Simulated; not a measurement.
# How long does RPA@PBE take for C18H12MnS6?

C18H12MnS6 has 37 atoms, and is taken here with a charge of −2 and with spin multiplicity 4, which need not be its ground state. A run at the RPA@PBE/def2-SVP level (451 basis functions) needed 9.0 s, on one NVIDIA H100 GPU and 2 threads of an AMD EPYC 7R13 (Zen 3), building on an earlier run. Every run below took under a minute.

Neighbour distances: Mn–S 2.33 Å, C–S 1.76 Å, C–C 1.41 to 1.43 Å, C–H 1.10 Å. Single points, run with an electronic-structure code. Settings: unrestricted; no search from other starts. Hardware for each run: one NVIDIA H100 GPU and 2 threads of an AMD EPYC 7R13 (Zen 3).

| Method | Basis | Energy (hartree) | Correlation energy (hartree) | Wall time | Notes |
| --- | --- | --- | --- | --- | --- |
| BLYP-D4 | def2-TZVP (897 functions) | −4233.81184 | – | 7.5 s | density fitting; started from an earlier run |
| PBE-D4 | def2-TZVP (897 functions) | −4231.86265 | – | 8.5 s | density fitting; started from an earlier run; also forces |
| r²SCAN-D4 | def2-TZVP (897 functions) | −4233.35829 | – | 12 s | density fitting; started from an earlier run; also forces |
| HF | 6-31G (291 functions) | −4223.01396 | – | 6.0 s |  |
| B3LYP-D4 | def2-TZVP (897 functions) | −4234.10247 | – | 9.1 s | density fitting; started from an earlier run |
| BHLYP-D4 | def2-TZVP (897 functions) | −4233.40926 | – | 9.0 s | density fitting; started from an earlier run |
| PBE0-D4 | def2-TZVP (897 functions) | −4232.05401 | – | 8.5 s | density fitting; started from an earlier run |
| MP2 | def2-SVP (451 functions) | −4225.61694 | −3.37724 | 11 s | 53 frozen orbitals; started from an earlier run |
| RPA@PBE | def2-SVP (451 functions) | −4227.42977 | −5.56058 | 9.0 s | 53 frozen orbitals; started from an earlier run |

No ratio to PBE-D4/def2-TZVP is drawn for the higher levels, because of different settings or a start from an earlier run. The highest filled level lies above zero in at least one run, where the extra charge is then held only by the finite basis. ⟨S²⟩ of the unrestricted determinant reaches 6.68, against 3.75 for a pure spin state.

The RPA@PBE/def2-SVP run was launched with `dft run in.yaml --threads 2 --pin off --events-out ev --progress --plain --max-ram 20480MiB --backend cuda --devices 0, --max-vram 18GiB`.

Each time is the wall time of a single run on a host shared with other jobs, which makes it rough. Other jobs may have used the GPU too. The times of the program are those of a development build of December 2026. The results hold for the settings shown, and need not be converged.
